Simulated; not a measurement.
# What r²SCAN and PBE0 cost for BSi2NH7F

BSi2NH7F (SMILES BN([SiH3])[SiH2]F) has 12 atoms, and is taken here as neutral and with spin multiplicity 3, which need not be its ground state. A run at the PBE0/def2-SVPD level (167 basis functions) took 29 s, on 2 threads of an Arm Neoverse V2. Every run below took under a minute.

Neighbour distances include: Si–F 1.63 Å, Si–N 1.75 to 1.78 Å, B–N 1.42 Å, Si–H 1.48 to 1.49 Å. Single point, computed with an electronic-structure code. Settings: def2-SVPD (167 functions); unrestricted. PBE0 took 29 s on 2 threads of an Arm Neoverse V2. Result: energy −761.79123 hartree.

Another geometry was used too. Neighbour distances include: Si–F 1.61 Å, Si–N 1.74 to 1.77 Å, B–N 1.41 Å, Si–H 1.45 to 1.47 Å. Single point, run with an electronic-structure code. Settings: def2-SVP (113 functions); unrestricted; no search from other starts. r²SCAN-D4 took 5.4 s on 2 threads of an Arm Neoverse V2. Result: energy −762.07688 hartree.

The PBE0/def2-SVPD run was launched with `dft run input.yaml --threads 2 --pin off --max-ram 4350MiB --events-out events.jsonl --progress --plain --runs-dir runs`.

Each time is the wall time of a single run on a host shared with other jobs, which makes it rough. The times of the program are those of a development build of December 2026. Unless noted, its times include a search for a lower state from other starts. Results belong to these settings; their convergence is not shown here.
